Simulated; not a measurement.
Timings for CH3AlCl2: HF and r²SCAN

CH3AlCl2 (SMILES [CH][Cl+][AlH2-][Cl]) has 7 atoms, and is taken here as neutral and with spin multiplicity 1. A run at the r²SCAN-D4/def2-SVP level (83 basis functions) took 1.6 s, on 2 threads of an Arm Neoverse V1. Every run below took under ten seconds.

Neighbour distances: Al–Cl 2.03 to 2.30 Å, C–Cl 1.61 Å, Al–H 1.55 to 1.56 Å, C–H 1.11 Å. Single points, run with an electronic-structure code. Hardware for each run: 2 threads of an Arm Neoverse V1.

Method     Basis                    Energy (hartree)  Wall time  Notes
r²SCAN-D4  def2-SVP (83 functions)  −1202.12563       1.6 s      no search from other starts
HF         STO-3G (35 functions)    −1187.20877       0.14 s

No ratio is drawn from the two times, since the runs differ in settings.

The r²SCAN-D4/def2-SVP run was launched with:
    dft run input.yaml --threads 2 --pin off --max-ram 4350MiB --events-out events.jsonl --progress --plain --runs-dir runs

Each time is the wall time of a single run on a host shared with other jobs, which makes it rough. The times of the program are those of a development build of December 2026. Unless noted, its times include a search for a lower state from other starts. The results hold for the settings shown, and need not be converged.
